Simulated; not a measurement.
# How long does HSE06 take for BSi48C48?

The system is a supercell of composition BSi48C48 with a charge of +1 per cell. A run at the HSE06 level (97 atoms, 1×1×1 shifted k mesh) finished in 2.9 min, on 8 threads of an Arm Neoverse V2. Every run below took under five minutes.

Cell: 97 atoms, edges of 9.234, 10.663 and 10.076 Å, angles of 90°, 10.23 Å³ per atom. Single points with forces and populations, run with an electronic-structure code. Settings: no spin polarisation. Each run used one NVIDIA H100 GPU and 4 threads of an AMD EPYC 7R13 (Zen 3).
- PBE (plane waves to 420 eV with PAW; 1×1×1 shifted mesh; symmetry off; also analysis of states): 4.0 s; gap 1.33 eV, largest force 0.084 eV/Å
- PBEsol (plane waves to 420 eV with PAW; 2×2×2 shifted mesh): 2.9 s; gap 1.16 eV, largest force 0.067 eV/Å
- r²SCAN (plane waves to 500 eV with PAW; 1×1×1 shifted mesh; symmetry off; also analysis of states): 6.3 s; gap 1.61 eV, largest force 0.240 eV/Å

No ratio to PBE is drawn for r²SCAN, since the runs differ in settings.

Another structure of this composition: 97 atoms, edges of 10.718, 10.718 and 10.129 Å, angles of 90°, 90° and 120°, 10.39 Å³ per atom. Single point with forces, run with an electronic-structure code. Settings: plane waves to 420 eV with PAW (an earlier set); a 1×1×1 shifted k mesh; no spin polarisation. HSE06 took 2.9 min on 8 threads of an Arm Neoverse V2. Result: gap 2.14 eV, largest force 0.075 eV/Å.

The HSE06 run was launched with `dft run input.yaml --threads 8 --pin off --max-ram 19783MiB --backend cpu --events-out ev --progress --plain --runs-dir out`.

Times are wall-clock times, each measured once on a shared host, where other jobs can slow it. Other jobs may have used the GPU too. The program was a development build of December 2026, and later builds may differ in speed. Gaps lie between the cell's highest filled and lowest empty level on the k mesh. The results hold for the settings shown, and need not be converged.
